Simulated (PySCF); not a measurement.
# How long does B3LYP take for C3H3NS?

C3H3NS (SMILES C=CSC#N) has 8 atoms, and is taken here as neutral and with spin multiplicity 1. An NMR calculation at the B3LYP/pcSseg-2 level (229 basis functions) needed 17 s in PySCF, on 1 thread of an Arm Neoverse V1. Every run below took under a minute.

Neighbour distances: C–S 1.69 to 1.77 Å, C–N 1.16 Å, C–C 1.33 Å, C–H 1.09 Å. NMR calculations, computed with PySCF 2.14.0 (with in-house routines). Settings: pcSseg-2 (229 functions); density fitting. Each run used 1 thread of an Arm Neoverse V1.
- B97-D: 25 s; mean C shielding 56.6 ppm, mean H shielding 25.57 ppm, HOMO–LUMO gap 4.37 eV
- PBE: 24 s; mean C shielding 53.1 ppm, mean H shielding 25.27 ppm, HOMO–LUMO gap 4.31 eV
- B3LYP: 17 s; mean C shielding 50.5 ppm, mean H shielding 25.51 ppm, HOMO–LUMO gap 5.96 eV
- PBE0: 16 s; mean C shielding 55.1 ppm, mean H shielding 25.29 ppm, HOMO–LUMO gap 6.42 eV
- mPW1PW91: 16 s; mean C shielding 54.4 ppm, mean H shielding 25.35 ppm, HOMO–LUMO gap 6.43 eV

With matching settings and hardware, PBE0 took about 0.66 times as long as PBE. A ratio under one can come from fewer iterations or a quieter host.

Times are wall-clock times, each measured once on a host shared with other jobs, which makes it rough. The results hold for the settings shown, and need not be converged.
